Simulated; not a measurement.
How long does r²SCAN take for Si2H2OCl?

Si2H2OCl (SMILES O[SiH]=[Si]Cl) has 6 atoms, and is taken here as neutral and with spin multiplicity 2. A run at the r²SCAN-D4/def2-SVP level (78 basis functions) needed 8.4 s, on 1 thread of an Intel Xeon at 2.5 GHz (Skylake/Cascade Lake).

Neighbour distances include: Si–Cl 2.22 Å, Si–Si 2.25 Å, Si–O 1.63 Å, Si–H 1.47 Å. Single points, run with an electronic-structure code. Settings: unrestricted. Each one ran with 1 thread of an Intel Xeon at 2.5 GHz (Skylake/Cascade Lake).

Method     Basis                    Energy (hartree)  Wall time  Notes
r²SCAN-D4  def2-SVP (78 functions)  −1115.10282       8.4 s      no search from other starts
HF         STO-3G (34 functions)    −1100.74692       1.4 s

No ratio is drawn from the two times, since the runs differ in settings.

The r²SCAN-D4/def2-SVP run was launched with:
    dft run input.yaml --threads 1 --pin off --max-ram 2610MiB --events-out events.jsonl --progress --plain --runs-dir runs

Each time is the wall time of a single run on a host shared with other jobs, which makes it rough. The program was a development build of December 2026, and later builds may differ in speed. Unless noted, its times include a search for a lower state from other starts. Results belong to these settings; their convergence is not shown here.
